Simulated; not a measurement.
C3H3F2NO: results and run times by method

C3H3F2NO (SMILES N#CC(F)OCF) has 10 atoms, and is taken here as neutral and with spin multiplicity 1. A run at the r²SCAN-D4/def2-SVP level (113 basis functions) finished in 1.7 s, on 2 threads of an Intel Xeon at 2.7 GHz. Every run below took under ten seconds.

Neighbour distances include: C–F 1.37 to 1.38 Å, C–O 1.38 Å, C–N 1.14 Å, C–C 1.46 Å. Single points, run with an electronic-structure code. Hardware for each run: 2 threads of an Intel Xeon at 2.7 GHz.

Method     Basis                     Energy (hartree)  Wall time  Notes
r²SCAN-D4  def2-SVP (113 functions)  −445.17695        1.7 s      no search from other starts
HF         STO-3G (38 functions)     −437.57813        0.33 s

No ratio is drawn from the two times, since the runs differ in settings.

The r²SCAN-D4/def2-SVP run was launched with:
    dft run input.yaml --threads 2 --pin off --max-ram 4350MiB --events-out events.jsonl --progress --plain --runs-dir runs

Each time is the wall time of a single run on a shared host, where other jobs can slow it. The times of the program are those of a development build of December 2026. Unless noted, its times include a search for a lower state from other starts. The results hold for the settings shown, and need not be converged.
